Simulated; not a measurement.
# CH2ClTe at 6 levels of theory: results, times and hardware

CH2ClTe has 5 atoms, and is taken here with a charge of −1 and with spin multiplicity 1. A run at the CCSD(T)/def2-TZVPPD level (181 basis functions) took 94 s, on 2 threads of an Arm Neoverse V2. Every run below took under five minutes.

Neighbour distances: C–Te 1.99 Å, Te–H 1.66 Å, C–H 1.11 Å. No bond of normal length joins Cl and CH2Te, which come within 3.01 Å. Single points, computed with an electronic-structure code. Settings: def2-TZVPPD (181 functions); core potential. Hardware for each run: 2 threads of an Arm Neoverse V2.

| Method | Energy (hartree) | Correlation energy (hartree) | HOMO–LUMO gap (eV) | Wall time | Notes |
| --- | --- | --- | --- | --- | --- |
| PBE-D4 | −767.28774 | – | – | 2.4 s |  |
| r²SCAN-D4 | −767.57611 | – | – | 4.7 s |  |
| B3LYP-D4 | −767.64397 | – | – | 3.4 s |  |
| PBE0-D4 | −767.33427 | – | 3.56 | 3.4 s |  |
| ωB97M-V | −767.44730 | – | – | 11 s |  |
| CCSD(T) | −766.37290 | −0.88050 | – | 94 s | 10 frozen orbitals |

With matching settings and hardware, r²SCAN-D4 took about 2.0 times as long as PBE-D4, ωB97M-V about 4.7 times and CCSD(T) about 40 times.

The CCSD(T) run was launched with `dft run in.yaml --threads 2 --pin off --events-out ev --progress --plain --max-ram 4352MiB`.

Times are wall-clock times, each measured once on a shared host, where other jobs can slow it. The program was a development build of December 2026, and later builds may differ in speed. Unless noted, its times include a search for a lower state from other starts. The results hold for the settings shown, and need not be converged.
